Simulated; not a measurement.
# How long does r²SCAN take for CH3CuO?

CH3CuO has 6 atoms, and is taken here as neutral and with spin multiplicity 1. A run at the r²SCAN-D4/def2-SVP level (74 basis functions) finished in 1.6 s, on 2 threads of an Arm Neoverse V1. Every run below took under ten seconds.

Neighbour distances include: Cu–O 1.75 Å, Cu–C 2.13 Å, C–O 1.18 Å, Cu–H 1.42 to 2.00 Å. Single points, computed with an electronic-structure code. Each one ran with 2 threads of an Arm Neoverse V1.
- r²SCAN-D4 (def2-SVP, 74 functions; no search from other starts): 1.6 s; energy −1755.10161 hartree
- HF (STO-3G, 31 functions): 0.51 s; energy −1733.10035 hartree

No cost ratio is given, since the runs differ in settings.

The r²SCAN-D4/def2-SVP run was launched with `dft run input.yaml --threads 2 --pin off --max-ram 4350MiB --events-out events.jsonl --progress --plain --runs-dir runs`.

Times are wall-clock times, each measured once on a shared host, where other jobs can slow it. The program was a development build of December 2026, and later builds may differ in speed. Unless noted, its times include a search for a lower state from other starts. Results belong to these settings; their convergence is not shown here.
